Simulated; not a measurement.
# What PBE and HSE06 cost for Ga2BN3

The system is a crystal of composition Ga2BN3. A run at the HSE06 level (6 atoms, 6×6×6 k mesh) finished in 65 s, on 4 threads of an Intel Xeon 6975P-C (Granite Rapids).

Cell: 6 atoms, space group Imm2, edges of 5.141 Å, angles of 146.6°, 60.6° and 131°, 9.33 Å³ per atom. Single points with forces, stress and bands on a path, run with an electronic-structure code. Settings: no spin polarisation. Hardware for each run: 4 threads of an Intel Xeon 6975P-C (Granite Rapids).

| Method | Basis | k mesh | Gap (eV) | Pressure (GPa) | Largest force (eV/Å) | Wall time |
| --- | --- | --- | --- | --- | --- | --- |
| PBE | PAW, 420 eV | 10×10×10 | 2.76 | 6.0 | 0.336 | 4.8 s |
| r²SCAN | PAW, 500 eV | 10×10×10 | 3.20 | 0.0 | 0.002 | 7.8 s |
| HSE06 | PAW, 420 eV | 6×6×6 | 4.10 | −1.0 | 0.101 | 65 s |
| PBE0 | PAW, 420 eV | 6×6×6 | 4.82 | −1.1 | 0.087 | 64 s |

No ratio to PBE is drawn for r²SCAN, HSE06 or PBE0, since the runs differ in settings.

Starting cell: 6 atoms, space group Imm2, edges of 5.185 Å, angles of 146.6°, 60.7° and 130.9°, 9.57 Å³ per atom. Relaxation of cell and atoms, run with an electronic-structure code. Settings: plane waves to 500 eV with PAW; a 10×10×10 k mesh; no spin polarisation. r²SCAN took 36 s on 4 threads of an Intel Xeon 6975P-C (Granite Rapids). Result: relaxed volume 9.33 Å³/atom, gap 3.20 eV.

The HSE06 run was launched with `dft run input.yaml --threads 4 --pin off --max-ram 6451MiB --backend cpu --events-out ev --progress --plain --runs-dir out`.

Each time is the wall time of a single run on a shared host, where other jobs can slow it. The program was a development build of December 2026, and later builds may differ in speed. Gaps are read on the k mesh, which can miss the band edges. The results hold for the settings shown, and need not be converged.
